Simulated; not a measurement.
# The cost of calculations on Ga2NH5

Ga2NH5 (SMILES [NH2][GaH2-][GaH+]) has 8 atoms, and is taken here as neutral and with spin multiplicity 1. A run at the r²SCAN-D4/def2-SVP level (103 basis functions) finished in 2.0 s, on 2 threads of an Arm Neoverse V1. Every run below took under ten seconds.

Neighbour distances: Ga–Ga 2.70 Å, Ga–N 1.86 Å, Ga–H 1.57 to 1.80 Å, N–H 1.02 Å. Single points, computed with an electronic-structure code. Each one ran with 2 threads of an Arm Neoverse V1.

| Method | Basis | Energy (hartree) | Wall time | Notes |
| --- | --- | --- | --- | --- |
| r²SCAN-D4 | def2-SVP (103 functions) | −3906.86193 | 2.0 s | no search from other starts |
| HF | STO-3G (46 functions) | −3858.32800 | 1.4 s |  |

No ratio is drawn from the two times, since the runs differ in settings.

The r²SCAN-D4/def2-SVP run was launched with `dft run input.yaml --threads 2 --pin off --max-ram 4350MiB --events-out events.jsonl --progress --plain --runs-dir runs`.

Each time is the wall time of a single run on a host shared with other jobs, which makes it rough. The times of the program are those of a development build of December 2026. Unless noted, its times include a search for a lower state from other starts. Results belong to these settings; their convergence is not shown here.
